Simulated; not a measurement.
# What HF and r²SCAN cost for AlGeSbH3F

AlGeSbH3F has 7 atoms, and is taken here as neutral and with spin multiplicity 1. A run at the r²SCAN-D4/def2-SVP level (105 basis functions) took 1.5 s, on 2 threads of an Intel Xeon Platinum 8375C (Ice Lake). Every run below took under ten seconds.

Neighbour distances: Ge–Sb 2.55 Å, Ge–F 2.10 Å, Al–F 1.78 Å, Al–H 1.54 to 1.63 Å. Single points, computed with an electronic-structure code. Each one ran with 2 threads of an Intel Xeon Platinum 8375C (Ice Lake).
- r²SCAN-D4 (def2-SVP, 105 functions; no search from other starts; core potential): 1.5 s; energy −2660.94378 hartree, HOMO–LUMO gap 0.95 eV
- HF (STO-3G, 62 functions): 0.71 s; energy −8641.86583 hartree

No cost ratio is given, since the runs differ in settings.

The r²SCAN-D4/def2-SVP run was launched with `dft run input.yaml --threads 2 --pin off --max-ram 4350MiB --events-out events.jsonl --progress --plain --runs-dir runs`.

Times are wall-clock times, each measured once on a host shared with other jobs, which makes it rough. The times of the program are those of a development build of December 2026. Unless noted, its times include a search for a lower state from other starts. Results belong to these settings; their convergence is not shown here.
